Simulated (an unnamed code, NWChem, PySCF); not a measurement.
# How long does CCSD(T) take for SO2Cl2?

SO2Cl2 (SMILES O=S(=O)(Cl)Cl) has 5 atoms, and is taken here as neutral and with spin multiplicity 1. A run at the CCSD(T)/cc-pVDZ level (82 basis functions) took 15 s in the unnamed code, on 1 thread of an Intel Xeon Platinum 8259CL (Cascade Lake).

Neighbour distances: S–Cl 2.01 Å, S–O 1.42 Å. Single points, computed with the unnamed code. Settings: cc-pVDZ (82 functions). Each run used 1 thread of an Intel Xeon Platinum 8259CL (Cascade Lake).

| Method | Energy (hartree) | Correlation energy (hartree) | HOMO–LUMO gap (eV) | Wall time | Notes |
| --- | --- | --- | --- | --- | --- |
| PBE | −1468.28629 | – | 4.32 | 6.9 s |  |
| SVWN5 | −1463.61022 | – | 4.25 | 4.8 s |  |
| r²SCAN | −1468.82183 | – | 4.82 | 13 s |  |
| HF | −1466.13914 | – | 14.59 | 4.2 s |  |
| B3LYP | −1468.99632 | – | 6.24 | 8.1 s |  |
| PBE0 | −1468.37444 | – | 6.82 | 8.4 s |  |
| ωB97M-V | −1468.86457 | – | 11.29 | 57 s |  |
| B2PLYP | −1468.40612 | – | – | 13 s | 17 frozen orbitals |
| MP2 | −1466.92992 | −0.79078 | – | 4.8 s | 17 frozen orbitals |
| RPA@PBE | −1467.26180 | −1.18135 | – | 11 s | 17 frozen orbitals |
| CCSD(T) | −1466.97276 | −0.83362 | – | 15 s | 17 frozen orbitals |

At the same numerical settings on the same kind of machine, ωB97M-V took about 8.3 times as long as PBE, MP2 about 0.70 times and RPA@PBE about 1.6 times. A ratio under one can come from fewer iterations or a quieter host. No ratio to PBE is drawn for B2PLYP or CCSD(T), because of different settings or possibly different loads on the hosts. MP2 gives 95 % of the correlation energy of CCSD(T).

The geometry is the same as above. Single points, computed with NWChem 7.3.0. Settings: cc-pVDZ (82 functions).

| Method | Energy (hartree) | Correlation energy (hartree) | HOMO–LUMO gap (eV) | Dipole (D) | Notes |
| --- | --- | --- | --- | --- | --- |
| PBE | −1468.28629 | – | – | 1.19 | also forces |
| r²SCAN | −1468.82182 | – | 4.82 | 1.28 | also forces |
| HF | −1466.13914 | – | 14.59 | 2.10 | also forces |
| B3LYP | −1468.99632 | – | 6.24 | 1.45 | also forces |
| B2PLYP | −1468.40612 | – | – | – | 17 frozen orbitals |
| MP2 | −1466.92992 | −0.79078 | – | – | 17 frozen orbitals; also forces |
| MP3 | −1466.93558 | −0.79644 | – | – | 17 frozen orbitals |
| CCSD(T) | −1466.97276 | −0.83362 | – | – | 17 frozen orbitals |

MP2 gives 95 % of the correlation energy of CCSD(T).

Neighbour distances at the start: S–Cl 2.10 Å, S–O 1.46 Å. Geometry optimisations, run with the unnamed code.

| Method | Basis | Energy (hartree) | Dipole (D) | Wall time | Hardware | Notes |
| --- | --- | --- | --- | --- | --- | --- |
| PBE-D4 | def2-SVP (82 functions) | −1467.75806 | 1.08 | 5.7 s | 2 threads, Arm Neoverse V1 |  |
| r²SCAN-D4 | def2-TZVPP (188 functions) | −1468.98483 | 1.59 | 26 s | 4 threads, Arm Neoverse V2 |  |
| B3LYP-D4 | def2-TZVPP (188 functions) | −1469.17511 | 1.73 | 20 s | 4 threads, Arm Neoverse V2 |  |
| B2PLYP | def2-TZVPP (188 functions) | −1468.64948 | – | 2.9 min | 4 threads, Intel Xeon at 2.5 GHz (Skylake/Cascade Lake) | 17 frozen orbitals |

No ratio to PBE-D4/def2-SVP is drawn for r²SCAN-D4/def2-TZVPP, B3LYP-D4/def2-TZVPP or B2PLYP/def2-TZVPP, since the runs differ in hardware and settings.

Neighbour distances: S–Cl 2.01 Å, S–O 1.42 Å. Single points, run with PySCF 2.14.0. Settings: cc-pVDZ (82 functions).

| Method | Energy (hartree) | Correlation energy (hartree) | HOMO–LUMO gap (eV) | Dipole (D) | Notes |
| --- | --- | --- | --- | --- | --- |
| PBE | −1468.28629 | – | 4.32 | 1.19 |  |
| r²SCAN | −1468.82181 | – | 4.82 | 1.28 |  |
| PBE0 | −1468.37444 | – | 6.82 | 1.44 |  |
| B2PLYP | −1468.40612 | – | – | – | 17 frozen orbitals |
| MP2 | −1466.92992 | −0.79078 | – | – | 17 frozen orbitals; also forces |
| CCSD(T) | −1466.97276 | −0.83362 | – | – | 17 frozen orbitals |

MP2 gives 95 % of the correlation energy of CCSD(T).

The CCSD(T)/cc-pVDZ (unnamed code) run was launched with `dft run in.yaml --threads 1 --pin off --max-ram 3480MiB --events-out events.jsonl --progress --plain --runs-dir runs`.

Each time is the wall time of a single run on a host shared with other jobs, which makes it rough. The unnamed code was a development build of December 2026, and later builds may differ in speed. Unless noted, its times include a search for a lower state from other starts. The results hold for the settings shown, and need not be converged.
